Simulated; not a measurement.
# What HF and r²SCAN cost for InSi2H3Cl

InSi2H3Cl has 7 atoms, and is taken here with a charge of +1 and with spin multiplicity 1. A run at the r²SCAN-D4/def2-SVP level (95 basis functions) needed 2.1 s, on 1 thread of an Intel Xeon Platinum 8488C (Sapphire Rapids). Every run below took under ten seconds.

Neighbour distances: In–Cl 3.00 Å, In–Si 3.10 Å, Si–Cl 2.10 Å, Si–H 1.49 to 1.50 Å. No bond of normal length joins InSiHCl and SiH2, which come within 3.17 Å. Single points, computed with an electronic-structure code. Hardware for each run: 1 thread of an Intel Xeon Platinum 8488C (Sapphire Rapids).

| Method | Basis | Energy (hartree) | HOMO–LUMO gap (eV) | Wall time | Notes |
| --- | --- | --- | --- | --- | --- |
| r²SCAN-D4 | def2-SVP (95 functions) | −1230.47194 | 1.70 | 2.1 s | no search from other starts; core potential |
| HF | STO-3G (57 functions) | −6710.19277 | – | 0.80 s |  |

No cost ratio is given, since the runs differ in settings.

The r²SCAN-D4/def2-SVP run was launched with `dft run input.yaml --threads 1 --pin off --max-ram 2610MiB --events-out events.jsonl --progress --plain --runs-dir runs`.

Times are wall-clock times, each measured once on a host shared with other jobs, which makes it rough. The times of the program are those of a development build of December 2026. Unless noted, its times include a search for a lower state from other starts. The results hold for the settings shown, and need not be converged.
